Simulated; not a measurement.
# How long does PBE0 take for AgCuO2?

The system is a crystal of composition AgCuO2. A run at the PBE0 level (4 atoms, 8×8×8 k mesh) needed 3.3 min, on 4 threads of an Arm Neoverse V2, building on an earlier run. Every run below took under five minutes.

Starting cell: 4 atoms, space group R-3m, edges of 6.431 Å, angles of 27.4°, 12.39 Å³ per atom. Relaxations at fixed volume, run with an electronic-structure code. Further output: populations. Settings: a 10×10×10 k mesh; spin-polarised; started from an earlier run. Hardware for each run: 4 threads of an Arm Neoverse V2.

| Method | Basis | Gap (eV) | Net moment (μB) | Wall time | Notes |
| --- | --- | --- | --- | --- | --- |
| BLYP+U | PAW, 420 eV | none | 1.85 | 25 s | U = 4 eV on Cu |
| PBEsol-D3(BJ)+U | PAW, 420 eV | none | 1.82 | 19 s | U = 4 eV on Cu |
| r²SCAN-D3(BJ)-ATM+U | PAW, 500 eV | none | 1.97 | 49 s | U = 2 eV on Cu |

No ratio to BLYP+U is drawn for r²SCAN-D3(BJ)-ATM+U, since the runs differ in settings.

The cell is the same as at the start above. Single points with forces, stress and populations, run with an electronic-structure code. Settings: plane waves to 420 eV with PAW; an 8×8×8 k mesh; spin-polarised. Hardware for each run: 4 threads of an Arm Neoverse V2.

| Method | Gap (eV) | Pressure (GPa) | Largest force (eV/Å) | Net moment (μB) | Wall time | Notes |
| --- | --- | --- | --- | --- | --- | --- |
| PBE | none | −1.9 | 0.228 | 1.58 | 5.3 s | also fields on a grid |
| PBE0 | 1.48 | −7.4 | 0.790 | 2.00 | 3.3 min | started from an earlier run; also DOS |

No cost ratio is given, since the runs differ in settings. PBE0 gives a gap of 1.48 eV where PBE gives none.

The PBE0 run was launched with `dft run input.yaml --threads 4 --pin off --max-ram 8192MiB --backend cpu --events-out ev --progress --plain --runs-dir out`.

Times are wall-clock times, each measured once on a shared host, where other jobs can slow it. The times of the program are those of a development build of December 2026. With spin, its times can include a search for a lower state. Gaps are read on the k mesh, which can miss the band edges. Results belong to these settings; their convergence is not shown here.
